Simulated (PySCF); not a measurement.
# What CAM-B3LYP and PBE0 cost for C5H12Ge

C5H12Ge (SMILES [CH3][GeH2][CH]1CCC1) has 18 atoms, and is taken here as neutral and with spin multiplicity 1. A TDDFT calculation at the PBE0/def2-SVPD level (234 basis functions) finished in 61 s in PySCF, on 1 thread of an Intel Xeon Platinum 8488C (Sapphire Rapids).

Neighbour distances: Ge–C 1.95 to 1.96 Å, C–C 1.54 to 1.55 Å, Ge–H 1.55 Å, C–H 1.10 Å. TDDFT calculation with polarisability, computed with PySCF 2.14.0 (with in-house routines). Settings: def2-SVPD (234 functions); density fitting; continuum solvent, water. CAM-B3LYP (6 singlets) took 1.9 min on 1 thread of an Intel Xeon at 2.5 GHz. Result: lowest singlet excitation 7.42 eV, HOMO–LUMO gap 10.16 eV.

Another geometry was used too. Neighbour distances: Ge–C 1.97 to 1.98 Å, C–C 1.53 to 1.54 Å, Ge–H 1.51 Å, C–H 1.09 Å. TDDFT calculation with polarisability and fields on a grid, run with PySCF 2.14.0 (with in-house routines). Settings: def2-SVPD (234 functions); density fitting. PBE0 (6 singlets and 2 triplets) took 61 s on 1 thread of an Intel Xeon Platinum 8488C (Sapphire Rapids). Result: lowest singlet excitation 7.12 eV, HOMO–LUMO gap 8.19 eV.

Times are wall-clock times, each measured once on a host shared with other jobs, which makes it rough. The results hold for the settings shown, and need not be converged.
